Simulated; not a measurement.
# How long does CCSD(T) take for CuTeOF?

CuTeOF has 4 atoms, and is taken here as neutral and with spin multiplicity 1. A run at the CCSD(T)/def2-TZVP level (157 basis functions) took 2.4 min, on 2 threads of an Arm Neoverse V1. Every run below took under five minutes.

Neighbour distances include: Cu–Te 2.59 Å, Te–F 2.17 Å, Te–O 1.91 Å, Cu–F 2.15 Å. Single points, computed with an electronic-structure code. Each run used 2 threads of an Arm Neoverse V1.

| Method | Basis | Energy (hartree) | Wall time | Notes |
| --- | --- | --- | --- | --- |
| r²SCAN-D4 | def2-SVP (85 functions) | −2083.20505 | 1.9 s | no search from other starts; core potential |
| HF | STO-3G (55 functions) | −8339.22773 | 6.3 s |  |

No cost ratio is given, since the runs differ in settings.

Another geometry was used too. Neighbour distances include: Cu–Te 2.89 Å, Te–F 2.09 Å, Te–O 1.95 Å, Cu–F 2.12 Å. Single point, run with an electronic-structure code. Settings: def2-TZVP (157 functions); core potential. CCSD(T) (11 frozen orbitals) took 2.4 min on 2 threads of an Arm Neoverse V1. Result: energy −2081.83708 hartree, correlation energy −1.55107 hartree.

The CCSD(T)/def2-TZVP run was launched with `dft run input.yaml --threads 2 --pin off --max-ram 4350MiB --events-out events.jsonl --progress --plain --runs-dir runs`.

Times are wall-clock times, each measured once on a host shared with other jobs, which makes it rough. The times of the program are those of a development build of December 2026. Unless noted, its times include a search for a lower state from other starts. Results belong to these settings; their convergence is not shown here.
